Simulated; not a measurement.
# Si39H44: results and run times by method

Si39H44 has 83 atoms, and is taken here as neutral and with spin multiplicity 3, which need not be its ground state. A run at the PBE0-D4/def2-SVP level (922 basis functions) finished in 41 s, on one NVIDIA H100 GPU and 11 threads of an AMD EPYC 7R13 (Zen 3). Every run below took under a minute.

Neighbour distances: Si–Si 2.34 to 2.37 Å, Si–H 1.51 Å. Single points, run with an electronic-structure code. Settings: def2-SVP (922 functions); unrestricted; no search from other starts; density fitting. Each run used one NVIDIA H100 GPU and 11 threads of an AMD EPYC 7R13 (Zen 3).

| Method | Energy (hartree) | Wall time | Notes |
| --- | --- | --- | --- |
| PBE-D4 | −11308.09337 | 19 s | started from an earlier run |
| PBE0-D4 | −11309.21503 | 41 s |  |

No cost ratio is given, since the runs differ in settings.

The PBE0-D4 run was launched with `dft run in.yaml --threads 11 --pin off --events-out ev --progress --plain --max-ram 110592MiB --backend cuda --devices 0, --max-vram 75GiB`.

Each time is the wall time of a single run on a host shared with other jobs, which makes it rough. The program was a development build of December 2026, and later builds may differ in speed. Results belong to these settings; their convergence is not shown here.
